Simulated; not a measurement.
# Timings for C33: PBE, HSE06 and more

The system is a supercell of composition C33 with a charge of +1 per cell. A run at the HSE06 level (33 atoms, 1×1×1 shifted k mesh) finished in 19 s, on one NVIDIA H100 GPU and 2 threads of an AMD EPYC 7R13 (Zen 3), building on an earlier run.

Cell: 33 atoms, edges of 6.186 Å, angles of 109.5°, 5.52 Å³ per atom. Single points with forces, computed with an electronic-structure code. Settings: a 1×1×1 shifted k mesh; spin-polarised; total moment held. Each one ran with one NVIDIA H100 GPU and 2 threads of an AMD EPYC 7R13 (Zen 3).
- PBE (plane waves to 550 eV with PAW (an earlier set)): 2.7 s; gap 0.55 eV, largest force 0.018 eV/Å, net moment 1.00 μB
- r²SCAN (plane waves to 500 eV with PAW (an earlier set)): 2.7 s; gap 0.66 eV, largest force 0.455 eV/Å, net moment 1.00 μB
- HSE06 (plane waves to 420 eV with PAW (an earlier set); started from an earlier run; also populations, field gradients and analysis of states): 19 s; largest force 0.435 eV/Å

No ratio to PBE is drawn for r²SCAN or HSE06, since the runs differ in settings. At one k point in this cell, the results of HSE06 may be off.

Each time is the wall time of a single run on a shared host, where other jobs can slow it. Other jobs may have used the GPU too. The program was a development build of December 2026, and later builds may differ in speed. With spin, its times can include a search for a lower state. Gaps lie between the cell's highest filled and lowest empty level on the k mesh. The 1×1×1 mesh is coarse, and a denser one would cost more. Results belong to these settings; their convergence is not shown here.
